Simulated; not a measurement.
# What PBE and CCSD(T) cost for SiPH7S

SiPH7S has 10 atoms, and is taken here as neutral and with spin multiplicity 1. A run at the CCSD(T)/def2-TZVPP level (224 basis functions) needed 50 s, on 4 threads of an Arm Neoverse V1. Every run below took under a minute.

Neighbour distances include: Si–S 2.45 Å, Si–P 2.57 Å, S–H 1.34 to 1.54 Å, P–H 1.42 to 1.43 Å. The geometry comes from a search for a transition state. Single points, computed with an electronic-structure code. Hardware for each run: 4 threads of an Arm Neoverse V1.

| Method | Basis | Energy (hartree) | Correlation energy (hartree) | HOMO–LUMO gap (eV) | Wall time | Notes |
| --- | --- | --- | --- | --- | --- | --- |
| BLYP-D4 | def2-TZVPP (224 functions) | −1033.18461 | – | – | 1.9 s |  |
| PBE-D4 | def2-TZVPP (224 functions) | −1032.71142 | – | – | 2.3 s |  |
| B97M-V | def2-TZVPP (224 functions) | −1032.92485 | – | – | 7.5 s |  |
| r²SCAN-D4 | def2-TZVPP (224 functions) | −1033.10932 | – | – | 3.9 s |  |
| HF | STO-3G (34 functions) | −1019.54605 | – | – | 0.10 s |  |
| B3LYP-D4 | def2-TZVPP (224 functions) | −1033.26648 | – | – | 2.5 s |  |
| PBE0-D4 | def2-TZVPP (224 functions) | −1032.79965 | – | 4.68 | 2.6 s |  |
| ωB97M-V | def2-TZVPP (224 functions) | −1033.09068 | – | – | 8.0 s |  |
| B2PLYP | def2-TZVPP (224 functions) | −1032.79849 | – | – | 4.4 s | 15 frozen orbitals |
| MP2 | def2-QZVPP (420 functions) | −1031.77991 | −0.56504 | – | 17 s | 15 frozen orbitals |
| RPA@PBE | def2-TZVPP (224 functions) | −1032.09924 | −0.96716 | – | 3.8 s | 15 frozen orbitals |
| CCSD(T) | def2-TZVPP (224 functions) | −1031.79587 | −0.61155 | – | 50 s | 15 frozen orbitals |

With matching settings and hardware, B2PLYP/def2-TZVPP took about 2.0 times as long as PBE-D4/def2-TZVPP, RPA@PBE/def2-TZVPP about 1.7 times and CCSD(T)/def2-TZVPP about 22 times. No ratio to PBE-D4/def2-TZVPP is drawn for MP2/def2-QZVPP, since the runs differ in settings.

The CCSD(T)/def2-TZVPP run was launched with `dft run in.yaml --threads 4 --pin off --events-out ev --progress --plain --max-ram 9574MiB`.

Each time is the wall time of a single run on a host shared with other jobs, which makes it rough. The times of the program are those of a development build of December 2026. Unless noted, its times include a search for a lower state from other starts. Results belong to these settings; their convergence is not shown here.
